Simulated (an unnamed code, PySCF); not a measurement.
# What r²SCAN and CCSD(T) cost for C3H10GeOSi

C3H10GeOSi (SMILES [SiH3][O][GeH2][CH]1CC1) has 16 atoms, and is taken here as neutral and with spin multiplicity 1. A run at the CCSD(T)/def2-SVP level (156 basis functions) finished in 33 s in the unnamed code, on 4 threads of an Arm Neoverse V2.

Neighbour distances include: Ge–O 1.81 Å, Ge–C 1.94 Å, Si–O 1.67 Å, C–C 1.50 to 1.52 Å. Single points, computed with the unnamed code. Each run used 4 threads of an Arm Neoverse V2.
- MP2 (def2-TZVPP, 354 functions; 18 frozen orbitals): 9.0 s; energy −2559.83669 hartree, correlation energy −1.13171 hartree
- CCSD(T) (def2-SVP, 156 functions; 18 frozen orbitals): 33 s; energy −2559.13625 hartree, correlation energy −1.02467 hartree

No cost ratio is given, since the runs differ in settings.

Another geometry was used too. Neighbour distances include: Ge–O 1.74 Å, Ge–C 1.96 Å, Si–O 1.62 Å, C–C 1.49 to 1.50 Å. TDDFT calculation with polarisability, run with PySCF 2.14.0 (with in-house routines). Settings: def2-SVPD (225 functions); density fitting; PBE0 (6 singlets and 2 triplets). Result: lowest singlet excitation 6.66 eV, HOMO–LUMO gap 7.96 eV.

Neighbour distances include: Ge–O 1.74 Å, Ge–C 1.96 Å, Si–O 1.62 Å, C–C 1.49 to 1.50 Å. Single point, run with the unnamed code. Settings: def2-SVP (156 functions); no search from other starts. r²SCAN-D4 took 2.1 s on 4 threads of an Arm Neoverse V2. Result: energy −2561.42560 hartree.

The CCSD(T)/def2-SVP run was launched with `dft run input.yaml --threads 4 --pin off --max-ram 7830MiB --events-out events.jsonl --progress --plain --runs-dir runs`.

Each time is the wall time of a single run on a host shared with other jobs, which makes it rough. The times of the unnamed code are those of a development build of December 2026. Unless noted, its times include a search for a lower state from other starts. The results hold for the settings shown, and need not be converged.
